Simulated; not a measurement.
# The cost of calculations on C2H5BBrF

C2H5BBrF has 10 atoms, and is taken here with a charge of +1 and with spin multiplicity 2. A run at the RPA@HF/cc-pVTZ-DK level (233 basis functions) needed 44 s, on 4 threads of an Arm Neoverse V2. Every run below took under a minute.

Neighbour distances include: B–Br 1.93 Å, B–F 1.32 Å, C–C 1.52 Å, B–C 1.56 Å. Single points, computed with an electronic-structure code. Each run used 4 threads of an Arm Neoverse V2.

| Method | Basis | Energy (hartree) | Correlation energy (hartree) | Wall time | Notes |
| --- | --- | --- | --- | --- | --- |
| B3LYP5 | def2-TZVP (202 functions) | −2777.65245 | – | 30 s | restricted open-shell; also forces |
| ωB97X-V | cc-pVDZ (108 functions) | −2777.45955 | – | 12 s | unrestricted; also forces |
| RPA@HF | cc-pVTZ-DK (233 functions) | −2808.22261 | −1.06112 | 44 s | 13 frozen orbitals; unrestricted |

No ratio to B3LYP5/def2-TZVP is drawn for RPA@HF/cc-pVTZ-DK, since the runs differ in settings.

The RPA@HF/cc-pVTZ-DK run was launched with `dft run in.yaml --threads 4 --pin off --events-out ev --progress --plain --max-ram 10444MiB`.

Each time is the wall time of a single run on a host shared with other jobs, which makes it rough. The program was a development build of December 2026, and later builds may differ in speed. Unless noted, its times include a search for a lower state from other starts. The results hold for the settings shown, and need not be converged.
